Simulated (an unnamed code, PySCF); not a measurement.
# What CCSD(T) cost for C4H2ClFSe

C4H2ClFSe (SMILES Fc1cc[se]c1Cl) has 9 atoms, and is taken here as neutral and with spin multiplicity 1. A run at the CCSD(T)/def2-SVP level (130 basis functions) needed 89 s in the unnamed code, on 2 threads of an Intel Xeon at 2.5 GHz (Skylake/Cascade Lake).

Neighbour distances include: C–Se 1.86 to 1.87 Å, C–Cl 1.71 Å, C–F 1.34 Å, C–C 1.35 to 1.42 Å. TDDFT calculations with polarisability, run with PySCF 2.14.0 (with in-house routines). Settings: def2-SVPD (187 functions); density fitting.

| Method | Lowest singlet excitation (eV) | HOMO–LUMO gap (eV) | Notes |
| --- | --- | --- | --- |
| PW91 | 4.36 | 3.92 | 6 singlets and 5 triplets; Tamm–Dancoff |
| PBE0 | 4.88 | 5.81 | 6 singlets and 2 triplets; also fields on a grid |

Another geometry was used too. Neighbour distances include: C–Se 1.88 Å, C–Cl 1.72 Å, C–F 1.33 Å, C–C 1.36 to 1.43 Å. Single points, run with the unnamed code. Each run used 2 threads of an Intel Xeon at 2.5 GHz (Skylake/Cascade Lake).

| Method | Basis | Energy (hartree) | Correlation energy (hartree) | Wall time | Notes |
| --- | --- | --- | --- | --- | --- |
| MP2 | def2-TZVPP (273 functions) | −3112.81313 | −1.33445 | 46 s | 19 frozen orbitals |
| CCSD(T) | def2-SVP (130 functions) | −3111.85902 | −1.13618 | 89 s | 19 frozen orbitals |

No ratio is drawn from the two times, since the runs differ in settings.

Neighbour distances include: C–Se 1.86 to 1.87 Å, C–Cl 1.71 Å, C–F 1.34 Å, C–C 1.35 to 1.42 Å. Single point, computed with the unnamed code. Settings: def2-SVP (130 functions); no search from other starts. r²SCAN-D4 took 6.6 s on 2 threads of an Intel Xeon at 2.5 GHz (Skylake/Cascade Lake). Result: energy −3114.39996 hartree, HOMO–LUMO gap 4.24 eV.

The CCSD(T)/def2-SVP run was launched with `dft run input.yaml --threads 2 --pin off --max-ram 5220MiB --events-out events.jsonl --progress --plain --runs-dir runs`.

Times are wall-clock times, each measured once on a host shared with other jobs, which makes it rough. The times of the unnamed code are those of a development build of December 2026. Unless noted, its times include a search for a lower state from other starts. Results belong to these settings; their convergence is not shown here.
